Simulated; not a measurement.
# C4H4ClF: results and run times by method

C4H4ClF (SMILES FC1=CCC1Cl) has 10 atoms, and is taken here as neutral and with spin multiplicity 1. A run at the CCSD(T)/def2-TZVPP level (253 basis functions) took 50 s, on 4 threads of an Intel Xeon 6975P-C (Granite Rapids). Every run below took under a minute.

Neighbour distances: C–Cl 1.78 Å, C–F 1.32 Å, C–C 1.33 to 1.56 Å, C–H 1.08 to 1.09 Å. Single points, run with an electronic-structure code. Each one ran with 4 threads of an Intel Xeon 6975P-C (Granite Rapids).

| Method | Basis | Energy (hartree) | Correlation energy (hartree) | HOMO–LUMO gap (eV) | Dipole (D) | Wall time | Notes |
| --- | --- | --- | --- | --- | --- | --- | --- |
| BLYP-D4 | def2-TZVPP (253 functions) | −714.86787 | – | 5.14 | – | 1.3 s |  |
| revPBE-D4 | def2-TZVPP (253 functions) | −714.80039 | – | 5.18 | – | 1.2 s |  |
| B97M-V | def2-TZVPP (253 functions) | −714.78286 | – | 5.73 | – | 4.1 s |  |
| r²SCAN-D4 | def2-TZVPP (253 functions) | −714.76811 | – | 5.59 | 2.37 | 2.5 s | also forces |
| HSE06-D4 | def2-TZVPP (253 functions) | −714.48699 | – | 6.61 | – | 1.9 s |  |
| PBE0-D4 | def2-TZVPP (253 functions) | −714.50796 | – | 7.40 | – | 1.8 s |  |
| r²SCAN0-D4 | def2-TZVPP (253 functions) | −714.73539 | – | 7.67 | – | 2.6 s |  |
| B2PLYP | def2-TZVPP (253 functions) | −714.60638 | – | – | – | 3.4 s | 10 frozen orbitals |
| MP2 | def2-QZVPP (475 functions) | −713.97254 | −1.16136 | – | – | 15 s | 10 frozen orbitals |
| RPA@PBE | def2-TZVPP (253 functions) | −714.42892 | −1.70602 | – | – | 3.8 s | 10 frozen orbitals |
| CCSD(T) | def2-TZVPP (253 functions) | −713.94996 | −1.16247 | – | – | 50 s | 10 frozen orbitals |

With matching settings and hardware, B2PLYP/def2-TZVPP took about 2.6 times as long as BLYP-D4/def2-TZVPP, RPA@PBE/def2-TZVPP about 2.9 times and CCSD(T)/def2-TZVPP about 38 times. No ratio to BLYP-D4/def2-TZVPP is drawn for r²SCAN-D4/def2-TZVPP or MP2/def2-QZVPP, since the runs differ in settings.

Neighbour distances at the start: C–Cl 1.80 Å, C–F 1.33 Å, C–C 1.35 to 1.57 Å, C–H 1.10 to 1.11 Å. Geometry optimisations, computed with an electronic-structure code.

| Method | Basis | Energy (hartree) | Dipole (D) | Wall time | Hardware |
| --- | --- | --- | --- | --- | --- |
| r²SCAN-D4 | def2-SVP (108 functions) | −714.31403 | 2.28 | 41 s | 1 thread, Arm Neoverse V2 |
| PBE0-D4 | def2-TZVP (216 functions) | −714.50653 | 2.40 | 14 s | 4 threads, Intel Xeon 6975P-C (Granite Rapids) |

No ratio is drawn from the two times, since the runs differ in hardware and settings.

The CCSD(T)/def2-TZVPP run was launched with `dft run in.yaml --threads 4 --pin off --events-out ev --progress --plain --max-ram 10444MiB`.

Each time is the wall time of a single run on a shared host, where other jobs can slow it. The program was a development build of December 2026, and later builds may differ in speed. Unless noted, its times include a search for a lower state from other starts. Results belong to these settings; their convergence is not shown here.
